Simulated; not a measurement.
# What PBE and CCSD(T) cost for Al4O6

Al4O6 has 10 atoms, and is taken here with a charge of +1 and with spin multiplicity 2. A run at the CCSD(T)/def2-SVP level (156 basis functions) finished in 2.6 min, on 4 threads of an Arm Neoverse V2, building on an earlier run. Every run below took under five minutes.

Neighbour distances: Al–Al 2.68 Å, Al–O 1.74 Å. Single points, computed with an electronic-structure code. Settings: unrestricted; no search from other starts. Hardware for each run: 4 threads of an Arm Neoverse V2.

| Method | Basis | Energy (hartree) | Correlation energy (hartree) | Wall time | Notes |
| --- | --- | --- | --- | --- | --- |
| PBE-D4 | def2-TZVP (334 functions) | −1420.51343 | – | 17 s | started from an earlier run |
| CAM-B3LYP-D4 | def2-TZVP (334 functions) | −1421.36992 | – | 2.6 min | started from an earlier run |
| PBE0-D4 | def2-TZVP (334 functions) | −1420.55342 | – | 64 s |  |
| CCSD(T) | def2-SVP (156 functions) | −1417.68143 | −1.33796 | 2.6 min | 26 frozen orbitals; started from an earlier run |

No ratio to PBE-D4/def2-TZVP is drawn for CAM-B3LYP-D4/def2-TZVP, PBE0-D4/def2-TZVP or CCSD(T)/def2-SVP, because of different settings or a start from an earlier run.

The starting geometry is the same as above. Geometry optimisation, run with an electronic-structure code. Settings: def2-SVP (156 functions); unrestricted; no search from other starts. r²SCAN-D4 took 44 s on 4 threads of an Arm Neoverse V2. Result: energy −1420.29755 hartree.

The CCSD(T)/def2-SVP run was launched with `dft run in.yaml --threads 4 --pin off --events-out ev --progress --plain --max-ram 8704MiB`.

Each time is the wall time of a single run on a shared host, where other jobs can slow it. The program was a development build of December 2026, and later builds may differ in speed. Results belong to these settings; their convergence is not shown here.
